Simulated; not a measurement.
# How long does r²SCAN take for C6H6ClFO?

C6H6ClFO (SMILES O=CC(Cl)=C1CCC1F) has 15 atoms, and is taken here as neutral and with spin multiplicity 1. A run at the r²SCAN-D4/def2-SVP level (160 basis functions) finished in 2.6 s, on 4 threads of an Arm Neoverse V1. Every run below took under ten seconds.

Neighbour distances include: C–Cl 1.73 Å, C–F 1.37 Å, C–O 1.20 Å, C–C 1.33 to 1.54 Å. Single points, computed with an electronic-structure code. Each run used 4 threads of an Arm Neoverse V1.

| Method | Basis | Energy (hartree) | Wall time | Notes |
| --- | --- | --- | --- | --- |
| r²SCAN-D4 | def2-SVP (160 functions) | −866.76014 | 2.6 s | no search from other starts |
| HF | STO-3G (55 functions) | −854.31159 | 0.28 s |  |

No ratio is drawn from the two times, since the runs differ in settings.

The r²SCAN-D4/def2-SVP run was launched with `dft run input.yaml --threads 4 --pin off --max-ram 7830MiB --events-out events.jsonl --progress --plain --runs-dir runs`.

Times are wall-clock times, each measured once on a host shared with other jobs, which makes it rough. The program was a development build of December 2026, and later builds may differ in speed. Unless noted, its times include a search for a lower state from other starts. Results belong to these settings; their convergence is not shown here.
